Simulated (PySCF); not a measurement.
# GaHSeCl2 at 2 levels of theory: results, times and hardware

The system is GaHSeCl2 in a periodic box. A run at the G₀W₀@PBE0 level (5 atoms, 1×1×1 k mesh) finished in 33 s in PySCF, on 2 threads of an Intel Xeon at 2.7 GHz, building on an earlier run. Every run below took under a minute.

Cell: 5 atoms, edges of 12.000, 13.000 and 13.000 Å, angles of 90°. Single points, computed with PySCF 2.14.0. Settings: Gaussian basis def2-svp (all-electron); a 1×1×1 k mesh; no spin polarisation; integrals read from an earlier run. Hardware for each run: 2 threads of an Intel Xeon at 2.7 GHz.

| Method | Gap (eV) | Correlation energy (eV/atom) | Wall time | Notes |
| --- | --- | --- | --- | --- |
| RPA@PBE | – | −5.578 | 49 s | 28 frozen bands; time includes a second solve with a finite-size correction |
| G₀W₀@PBE0 | 10.34 | – | 33 s | 28 frozen bands |

No cost ratio is given, because of a start from an earlier run. The 10.34 eV of G₀W₀@PBE0 is a quasiparticle gap; its starting point has 6.48 eV.

The G₀W₀@PBE0 run was launched with `OMP_NUM_THREADS=2 python -u run.py > log`.

Times are wall-clock times, each measured once on a host shared with other jobs, which makes it rough. Gaps lie between the cell's highest filled and lowest empty level on the k mesh. Results belong to these settings; their convergence is not shown here.
